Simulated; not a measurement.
# The cost of calculations on TiPd2Ge4

The system is a crystal of composition TiPd2Ge4. A run at the r²SCAN level (7 atoms, 8×8×6 k mesh) finished in 1.8 min, on 1 thread of an Intel Xeon at 2.7 GHz.

Cell: 7 atoms, space group C2/m, edges of 6.012, 6.012 and 5.880 Å, angles of 100.4°, 100.4° and 37.3°, 18.05 Å³ per atom. Single points with forces and stress, run with an electronic-structure code. Settings: an 8×8×6 k mesh; no spin polarisation. Hardware for each run: 1 thread of an Intel Xeon at 2.7 GHz.

| Method | Basis | Gap (eV) | Pressure (GPa) | Largest force (eV/Å) | Wall time | Notes |
| --- | --- | --- | --- | --- | --- | --- |
| PBE | PAW, 420 eV | none | 0.0 | 0.004 | 4.1 min | also bands on a path, DOS, Bader charges, populations and fields on a grid |
| r²SCAN | PAW, 500 eV | none | −2.7 | 0.134 | 1.8 min |  |

No cost ratio is given, since the runs differ in settings.

The r²SCAN run was launched with `dft run input.yaml --threads 1 --pin off --max-ram 2560MiB --backend cpu --events-out ev --progress --plain --runs-dir out`.

Times are wall-clock times, each measured once on a shared host, where other jobs can slow it. The program was a development build of December 2026, and later builds may differ in speed. The results hold for the settings shown, and need not be converged.
